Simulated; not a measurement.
How long does r²SCAN take for Si3HClF?

Si3HClF (SMILES F[SiH].[Si][Si]Cl) has 6 atoms, and is taken here as neutral and with spin multiplicity 2. A run at the r²SCAN-D4/def2-SVP level (91 basis functions) took 2.8 s, on 2 threads of an Intel Xeon 6975P-C (Granite Rapids).

Neighbour distances: Si–Cl 2.47 Å, Si–Si 2.23 Å, Si–F 1.67 Å, Si–H 1.48 Å. No bond of normal length joins Si2Cl and SiHF, which come within 2.87 Å. Single points, computed with an electronic-structure code. Settings: unrestricted. Hardware for each run: 2 threads of an Intel Xeon 6975P-C (Granite Rapids).

Method     Basis                    Energy (hartree)  Wall time  Notes
r²SCAN-D4  def2-SVP (91 functions)  −1428.39067       2.8 s      no search from other starts
HF         STO-3G (42 functions)    −1409.87545       1.4 s

No cost ratio is given, since the runs differ in settings.

The r²SCAN-D4/def2-SVP run was launched with:
    dft run input.yaml --threads 2 --pin off --max-ram 4350MiB --events-out events.jsonl --progress --plain --runs-dir runs

Times are wall-clock times, each measured once on a shared host, where other jobs can slow it. The times of the program are those of a development build of December 2026. Unless noted, its times include a search for a lower state from other starts. The results hold for the settings shown, and need not be converged.
